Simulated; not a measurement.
# The cost of calculations on MgO4

The system is a crystal of composition MgO4. A run at the r²SCAN level (5 atoms, 8×8×8 k mesh) took 11 s, on 1 thread of an Arm Neoverse V1.

Cell: 5 atoms, space group P4/mmm, edges of 3.689, 3.689 and 3.731 Å, angles of 90°, 10.16 Å³ per atom. Single points with forces and stress, run with an electronic-structure code. Settings: an 8×8×8 k mesh; no spin polarisation. Hardware for each run: 1 thread of an Arm Neoverse V1.

| Method | Basis | Gap (eV) | Pressure (GPa) | Largest force (eV/Å) | Wall time | Notes |
| --- | --- | --- | --- | --- | --- | --- |
| PBE | PAW, 420 eV | none | 0.0 | 0.001 | 35 s | also bands on a path, DOS, Bader charges and populations |
| r²SCAN | PAW, 500 eV | none | −5.1 | 0.352 | 11 s |  |

No ratio is drawn from the two times, since the runs differ in settings.

The r²SCAN run was launched with `dft run input.yaml --threads 1 --pin off --max-ram 2560MiB --backend cpu --events-out ev --progress --plain --runs-dir out`.

Times are wall-clock times, each measured once on a shared host, where other jobs can slow it. The program was a development build of December 2026, and later builds may differ in speed. The results hold for the settings shown, and need not be converged.
